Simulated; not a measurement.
# C4H5O: results and run times by method

C4H5O (SMILES [O-]C1C=CC1) has 10 atoms, and is taken here with a charge of −1 and with spin multiplicity 1. A run at the CCSD(T)/def2-SVPD level (143 basis functions) finished in 18 s, on 4 threads of an Arm Neoverse V2. Every run below took under a minute.

Neighbour distances: C–O 1.31 Å, C–C 1.35 to 1.66 Å, C–H 1.11 to 1.15 Å. Single points, run with an electronic-structure code. Hardware for each run: 4 threads of an Arm Neoverse V2.
- MP2 (def2-TZVPPD, 273 functions; 5 frozen orbitals): 5.1 s; energy −230.14039 hartree, correlation energy −0.91833 hartree
- CCSD(T) (def2-SVPD, 143 functions; 5 frozen orbitals): 18 s; energy −229.81631 hartree, correlation energy −0.84302 hartree

No ratio is drawn from the two times, since the runs differ in settings.

Another geometry was used too. Neighbour distances: C–O 1.28 Å, C–C 1.32 to 1.64 Å, C–H 1.09 to 1.15 Å. Single point, run with an electronic-structure code. Settings: def2-SVPD (143 functions); no search from other starts. r²SCAN-D4 took 1.4 s on 4 threads of an Arm Neoverse V2. Result: energy −230.29664 hartree.

The CCSD(T)/def2-SVPD run was launched with `dft run input.yaml --threads 4 --pin off --max-ram 7830MiB --events-out events.jsonl --progress --plain --runs-dir runs`.

Each time is the wall time of a single run on a shared host, where other jobs can slow it. The program was a development build of December 2026, and later builds may differ in speed. Unless noted, its times include a search for a lower state from other starts. The results hold for the settings shown, and need not be converged.
